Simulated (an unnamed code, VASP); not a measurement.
# Hg2TeO4: PBEsol and r²SCAN

The system is a crystal of composition Hg2TeO4. A relaxation of cell and atoms at the r²SCAN+rVV10 level (7 atoms, 6×6×6 k mesh) took 1.9 min in the unnamed code, on 4 threads of an Arm Neoverse V1.

Starting cell: 7 atoms, space group I-4, edges of 6.529 Å, angles of 134.2°, 134.2° and 66.8°, 20.10 Å³ per atom. Relaxation of cell and atoms, computed with the unnamed code. Settings: plane waves to 500 eV with PAW; a 6×6×6 k mesh; no spin polarisation. r²SCAN+rVV10 took 1.9 min on 4 threads of an Arm Neoverse V1. Result: relaxed volume 19.81 Å³/atom, gap 0.65 eV.

Another cell: 7 atoms, space group C2, edges of 5.493, 5.493 and 5.568 Å, angles of 118.8°, 116.6° and 93.3°, 17.62 Å³ per atom. Single point with forces and stress, run with VASP 6.6.1. Settings: plane waves to 600 eV with PAW (Hg, O, Te); a 6×6×6 k mesh; no spin polarisation; PBEsol. Result: gap 1.55 eV, pressure 0.9 GPa, largest force 0.273 eV/Å.

The r²SCAN+rVV10 run was launched with `dft run input.yaml --threads 4 --pin off --max-ram 4608MiB --backend cpu --events-out ev --progress --plain --runs-dir out`.

Times are wall-clock times, each measured once on a shared host, where other jobs can slow it. The unnamed code was a development build of December 2026, and later builds may differ in speed. Gaps are read on the k mesh, which can miss the band edges. Results belong to these settings; their convergence is not shown here.
